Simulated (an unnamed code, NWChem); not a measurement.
# Timings for CH5AgO: HF, MP2 and more

CH5AgO (SMILES [CH3][Ag-][OH2+]) has 8 atoms, and is taken here as neutral and with spin multiplicity 1. A run at the MP2/def2-SVPD level (117 basis functions) finished in 3.6 s in the unnamed code, on 1 thread of an Intel Xeon 6975P-C (Granite Rapids).

Neighbour distances: Ag–O 2.27 Å, Ag–C 2.06 Å, O–H 0.96 Å, C–H 1.09 Å. Single points with forces, computed with NWChem 7.3.0. Settings: def2-SVP (84 functions); core potential. Each run used 1 thread of an Intel Xeon 6975P-C (Granite Rapids).
- HF: energy −261.60677 hartree, HOMO–LUMO gap 9.38 eV, dipole 6.56 D
- PBE0: energy −263.05710 hartree, HOMO–LUMO gap 4.99 eV, dipole 5.52 D

The geometry is the same as above. Single points, computed with the unnamed code. Settings: def2-SVPD (117 functions); core potential. Each one ran with 1 thread of an Intel Xeon 6975P-C (Granite Rapids).
- HF: 2.9 s; energy −261.61573 hartree, HOMO–LUMO gap 8.69 eV
- MP2 (2 frozen orbitals): 3.6 s; energy −262.37433 hartree, correlation energy −0.75860 hartree

At the same numerical settings on the same kind of machine, MP2 took about 1.2 times as long as HF.

The MP2/def2-SVPD run was launched with `dft run in.yaml --threads 1 --pin off --max-ram 2610MiB --events-out events.jsonl --progress --plain --runs-dir runs`.

Each time is the wall time of a single run on a shared host, where other jobs can slow it. The times of the unnamed code are those of a development build of December 2026. Unless noted, its times include a search for a lower state from other starts. Results belong to these settings; their convergence is not shown here.
